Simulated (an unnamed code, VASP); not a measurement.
What PBE and HSE06 cost for GeBr2

The system is a slab of composition GeBr2. A run at the HSE06 level (3 atoms, 6×6×1 k mesh) took 79 s in the unnamed code, on one NVIDIA H100 GPU and 2 threads of an AMD EPYC 7R13 (Zen 3).

Cell: 3 atoms, edges of 4.026, 4.026 and 29.516 Å, angles of 90°, 90° and 120°. Single points with forces, stress and bands on a path, computed with the unnamed code. Settings: no spin polarisation.

Method  Basis        k mesh   Gap (eV)  Largest force (eV/Å)  Wall time  Hardware                                            Notes
PBE     PAW, 420 eV  12×12×1  2.35      0.103                 5.3 s      2 threads, AMD EPYC 7R13 (Zen 3)
r²SCAN  PAW, 500 eV  12×12×1  2.68      0.004                 11 s       2 threads, AMD EPYC 7R13 (Zen 3)
HF      PAW, 420 eV  6×6×1    8.90      0.444                 45 s       1 × NVIDIA H100 + 2 threads, AMD EPYC 7R13 (Zen 3)
HSE06   PAW, 420 eV  6×6×1    3.16      0.039                 79 s       1 × NVIDIA H100 + 2 threads, AMD EPYC 7R13 (Zen 3)  also fields on a grid
PBE0    PAW, 420 eV  6×6×1    3.85      0.037                 74 s       1 × NVIDIA H100 + 2 threads, AMD EPYC 7R13 (Zen 3)

No ratio to PBE is drawn for r²SCAN, HSE06 or PBE0, since the runs differ in hardware or settings.

Another structure of this composition, at the start: 3 atoms, edges of 4.069, 4.069 and 29.516 Å, angles of 90°, 90° and 120°. Relaxations of the atoms and part of the cell, computed with the unnamed code. Settings: a 6×6×1 k mesh; no spin polarisation. Each one ran with one NVIDIA H100 GPU and 2 threads of an AMD EPYC 7R13 (Zen 3).

Method  Basis        Gap (eV)  Wall time  Notes
LDA     PAW, 420 eV  2.20      13 s
r²SCAN  PAW, 500 eV  2.68      35 s       also fields on a grid

No cost ratio is given, since the runs differ in settings.

Cell: 3 atoms, edges of 4.026, 4.026 and 29.516 Å, angles of 90°, 90° and 120°. Single points with forces and stress, run with VASP 6.6.1. Settings: no spin polarisation. Hardware for each run: 1 MPI rank on an Intel Xeon.

Method  Basis                   k mesh   Gap (eV)  Largest force (eV/Å)
PBE     PAW (Br, Ge_d), 410 eV  12×12×1  2.35      0.108
r²SCAN  PAW (Br, Ge_d), 450 eV  6×6×1    2.68      0.008
PBE0    PAW (Br, Ge_d), 410 eV  6×6×1    3.86      0.038

The starting cell is the same as just above. Relaxation of the atoms and part of the cell, run with the unnamed code. Settings: plane waves to 420 eV with PAW; a 6×6×1 k mesh; no spin polarisation. HSE06 took 3.2 min on one NVIDIA H100 GPU and 2 threads of an AMD EPYC 7R13 (Zen 3). Result: gap 3.12 eV.

Each step of the PBE0 (VASP) run was launched with:
    mpirun -np 1 vasp_std > vasp.out

Each time is the wall time of a single run on a shared host, where other jobs can slow it. Other jobs may have used the GPU too. The unnamed code was a development build of December 2026, and later builds may differ in speed. Gaps lie between the cell's highest filled and lowest empty level on the k mesh. Results belong to these settings; their convergence is not shown here.
